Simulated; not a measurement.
# The cost of calculations on TiSi5

TiSi5 has 6 atoms, and is taken here as neutral and with spin multiplicity 3, which need not be its ground state. A run at the B2PLYP/def2-TZVP level (230 basis functions) needed 40 s, on 4 threads of an Arm Neoverse V1, building on an earlier run. Every run below took under five minutes.

Neighbour distances: Ti–Si 2.46 to 2.64 Å, Si–Si 2.36 to 2.61 Å. Single points, run with an electronic-structure code. Settings: unrestricted; no search from other starts. Each run used 4 threads of an Arm Neoverse V1.

| Method | Basis | Energy (hartree) | Wall time | Notes |
| --- | --- | --- | --- | --- |
| PBE-D4 | def2-TZVP (230 functions) | −2296.01238 | 24 s | started from an earlier run |
| r²SCAN-D4 | def2-TZVP (230 functions) | −2296.76917 | 64 s | started from an earlier run |
| HF | STO-3G (63 functions) | −2267.59027 | 1.6 s |  |
| LC-ωPBE | def2-TZVP (230 functions) | −2296.17554 | 44 s | started from an earlier run |
| PBE0-D4 | def2-TZVP (230 functions) | −2296.12812 | 50 s | started from an earlier run |
| B2PLYP | def2-TZVP (230 functions) | −2296.11842 | 40 s | 30 frozen orbitals; started from an earlier run |

No ratio to PBE-D4/def2-TZVP is drawn for the higher levels, because of a start from an earlier run. ⟨S²⟩ of the unrestricted determinant reaches 2.34, against 2.00 for a pure spin state.

The B2PLYP/def2-TZVP run was launched with `dft run in.yaml --threads 4 --pin off --events-out ev --progress --plain --max-ram 4787MiB`.

Each time is the wall time of a single run on a host shared with other jobs, which makes it rough. The program was a development build of December 2026, and later builds may differ in speed. The results hold for the settings shown, and need not be converged.
